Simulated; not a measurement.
# What PBE and PBE0 cost for C6O3S3W

C6O3S3W has 13 atoms, and is taken here with a charge of −1 and with spin multiplicity 2. A run at the PBE0-D4/def2-TZVP level (430 basis functions) took 2.7 min, on 4 threads of an Arm Neoverse V2. Every run below took under ten minutes.

Neighbour distances: W–C 2.04 to 2.11 Å, C–S 1.56 Å, C–O 1.16 Å. Single points, computed with an electronic-structure code. Settings: def2-TZVP (430 functions); unrestricted; no search from other starts; core potential. Each run used 4 threads of an Arm Neoverse V2.
- PBE-D4 (started from an earlier run): 87 s; energy −1715.38606 hartree
- r²SCAN-D4 (started from an earlier run): 5.8 min; energy −1716.04721 hartree
- PBE0-D4: 2.7 min; energy −1715.36338 hartree

No ratio to PBE-D4 is drawn for r²SCAN-D4 or PBE0-D4, because of different settings or a start from an earlier run. The highest filled level lies above zero in at least one run, where the extra charge is then held only by the finite basis.

The PBE0-D4 run was launched with `dft run in.yaml --threads 4 --pin off --events-out ev --progress --plain --max-ram 6963MiB`.

Each time is the wall time of a single run on a host shared with other jobs, which makes it rough. The times of the program are those of a development build of December 2026. The results hold for the settings shown, and need not be converged.
